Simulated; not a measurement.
The cost of calculations on Al2GeH5F

Al2GeH5F has 9 atoms, and is taken here as neutral and with spin multiplicity 1. A run at the r²SCAN-D4/def2-SVP level (107 basis functions) took 2.7 s, on 2 threads of an Arm Neoverse V1. Every run below took under ten seconds.

Neighbour distances: Al–Ge 2.53 to 2.56 Å, Al–Al 2.70 Å, Al–F 1.64 Å, Al–H 1.57 to 1.68 Å. Single points, run with an electronic-structure code. Hardware for each run: 2 threads of an Arm Neoverse V1.

Method     Basis                     Energy (hartree)  Wall time  Notes
r²SCAN-D4  def2-SVP (107 functions)  −2664.13742       2.7 s      no search from other starts
HF         STO-3G (46 functions)     −2630.63964       0.26 s

No cost ratio is given, since the runs differ in settings.

The r²SCAN-D4/def2-SVP run was launched with:
    dft run input.yaml --threads 2 --pin off --max-ram 4350MiB --events-out events.jsonl --progress --plain --runs-dir runs

Times are wall-clock times, each measured once on a shared host, where other jobs can slow it. The program was a development build of December 2026, and later builds may differ in speed. Unless noted, its times include a search for a lower state from other starts. Results belong to these settings; their convergence is not shown here.
